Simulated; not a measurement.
# The cost of calculations on Li31FeF32

The system is a supercell of composition Li31FeF32 with a charge of −1 per cell. A run at the HSE06 level (64 atoms, 1×1×1 shifted k mesh) finished in 2.4 min, on 7 threads of an Arm Neoverse V2. Every run below took under five minutes.

Cell: 64 atoms, edges of 8.015 Å, angles of 90°, 8.05 Å³ per atom. Single points with forces, populations and analysis of states, run with an electronic-structure code. Settings: a 1×1×1 shifted k mesh; no spin polarisation; symmetry off. Hardware for each run: 7 threads of an Arm Neoverse V2.

| Method | Basis | Gap (eV) | Largest force (eV/Å) | Wall time |
| --- | --- | --- | --- | --- |
| r²SCAN | PAW, 500 eV | 0.87 | 0.225 | 18 s |
| HSE06 | PAW, 420 eV | 2.80 | 0.227 | 2.4 min |

No ratio is drawn from the two times, since the runs differ in settings.

The HSE06 run was launched with `dft run in.yaml --threads 7 --pin off --max-ram 13300MiB --runs-dir r --events-out ev --progress --plain`.

Times are wall-clock times, each measured once on a host shared with other jobs, which makes it rough. The program was a development build of December 2026, and later builds may differ in speed. Gaps lie between the cell's highest filled and lowest empty level on the k mesh. The 1×1×1 mesh is coarse, and a denser one would cost more. Results belong to these settings; their convergence is not shown here.
